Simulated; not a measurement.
# The cost of calculations on C2H6AlB

C2H6AlB (SMILES B[C](=C)[AlH2]) has 10 atoms, and is taken here as neutral and with spin multiplicity 1. A run at the CCSD(T)/def2-TZVPP level (219 basis functions) finished in 82 s, on 2 threads of an Arm Neoverse V1. Every run below took under five minutes.

Neighbour distances include: Al–C 1.95 Å, C–C 1.35 Å, B–C 1.54 Å, Al–H 1.59 Å. Single points, run with an electronic-structure code. Each run used 2 threads of an Arm Neoverse V1.

| Method | Basis | Energy (hartree) | Correlation energy (hartree) | HOMO–LUMO gap (eV) | Dipole (D) | Wall time | Notes |
| --- | --- | --- | --- | --- | --- | --- | --- |
| BLYP-D4 | def2-TZVPP (219 functions) | −347.03940 | – | 3.21 | – | 3.1 s |  |
| revPBE-D4 | def2-TZVPP (219 functions) | −347.01046 | – | 3.20 | – | 2.9 s |  |
| B97M-V | def2-TZVPP (219 functions) | −347.03930 | – | 3.72 | – | 13 s |  |
| r²SCAN-D4 | def2-TZVPP (219 functions) | −346.97727 | – | 3.62 | 1.29 | 7.0 s | also forces |
| HSE06-D4 | def2-TZVPP (219 functions) | −346.81129 | – | 4.58 | – | 3.9 s |  |
| PBE0-D4 | def2-TZVPP (219 functions) | −346.82488 | – | 5.36 | – | 3.6 s |  |
| r²SCANh-D4 | def2-TZVPP (219 functions) | −346.97238 | – | 4.43 | – | 6.5 s |  |
| PBE-QIDH | def2-TZVPP (219 functions) | −346.71472 | – | – | – | 8.5 s | 8 frozen orbitals |
| MP2 | def2-QZVPP (421 functions) | −346.36747 | −0.53178 | – | – | 27 s | 8 frozen orbitals |
| RPA@PBE | def2-TZVPP (219 functions) | −346.68789 | −0.90560 | – | – | 6.5 s | 8 frozen orbitals |
| CCSD(T) | def2-TZVPP (219 functions) | −346.39200 | −0.56823 | – | – | 82 s | 8 frozen orbitals |

With matching settings and hardware, PBE-QIDH/def2-TZVPP took about 2.8 times as long as BLYP-D4/def2-TZVPP, RPA@PBE/def2-TZVPP about 2.1 times and CCSD(T)/def2-TZVPP about 27 times. No ratio to BLYP-D4/def2-TZVPP is drawn for r²SCAN-D4/def2-TZVPP or MP2/def2-QZVPP, since the runs differ in settings.

The CCSD(T)/def2-TZVPP run was launched with `dft run in.yaml --threads 2 --pin off --events-out ev --progress --plain --max-ram 4352MiB`.

Times are wall-clock times, each measured once on a shared host, where other jobs can slow it. The times of the program are those of a development build of December 2026. Unless noted, its times include a search for a lower state from other starts. The results hold for the settings shown, and need not be converged.
